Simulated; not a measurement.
# How long does r²SCAN take for C5H8BrF?

C5H8BrF (SMILES CC(C)=C(Br)CF) has 15 atoms, and is taken here as neutral and with spin multiplicity 1. A run at the r²SCAN-D4/def2-SVP level (156 basis functions) took 2.5 s, on 4 threads of an Arm Neoverse V2. Every run below took under ten seconds.

Neighbour distances: C–Br 1.92 Å, C–F 1.38 Å, C–C 1.33 to 1.50 Å, C–H 1.09 to 1.10 Å. Single points, run with an electronic-structure code. Each one ran with 4 threads of an Arm Neoverse V2.
- r²SCAN-D4 (def2-SVP, 156 functions; no search from other starts): 2.5 s; energy −2868.61948 hartree
- HF (STO-3G, 56 functions): 0.22 s; energy −2834.36275 hartree

No ratio is drawn from the two times, since the runs differ in settings.

The r²SCAN-D4/def2-SVP run was launched with `dft run input.yaml --threads 4 --pin off --max-ram 7830MiB --events-out events.jsonl --progress --plain --runs-dir runs`.

Each time is the wall time of a single run on a shared host, where other jobs can slow it. The program was a development build of December 2026, and later builds may differ in speed. Unless noted, its times include a search for a lower state from other starts. Results belong to these settings; their convergence is not shown here.
